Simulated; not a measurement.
# The cost of calculations on MnAu4

The system is a crystal of composition MnAu4. A run at the HSE06 level (5 atoms, 6×6×6 k mesh) needed 3.8 min, on 4 threads of an Arm Neoverse V1. Every run below took under five minutes.

Cell: 5 atoms, space group I4/m, edges of 5.059 Å, angles of 99.1°, 99.1° and 133.2°, 17.32 Å³ per atom. Single points with forces, stress and populations, run with an electronic-structure code. Settings: spin-polarised. Each run used 4 threads of an Arm Neoverse V1.
- PBE (plane waves to 420 eV with PAW; 8×8×8 mesh): 19 s; no gap, pressure 0.0 GPa, largest force 0.003 eV/Å, net moment 4.20 μB
- r²SCAN (plane waves to 500 eV with PAW; 8×8×8 mesh; also fields on a grid): 64 s; no gap, pressure −2.2 GPa, largest force 0.026 eV/Å, net moment 4.34 μB
- HSE06 (plane waves to 420 eV with PAW; 6×6×6 mesh; also fields on a grid): 3.8 min; no gap, pressure −0.4 GPa, largest force 0.119 eV/Å, net moment 4.50 μB

No ratio to PBE is drawn for r²SCAN or HSE06, since the runs differ in settings.

The HSE06 run was launched with `dft run input.yaml --threads 4 --pin off --max-ram 7168MiB --backend cpu --events-out ev --progress --plain --runs-dir out`.

Each time is the wall time of a single run on a shared host, where other jobs can slow it. The program was a development build of December 2026, and later builds may differ in speed. With spin, its times can include a search for a lower state. Results belong to these settings; their convergence is not shown here.
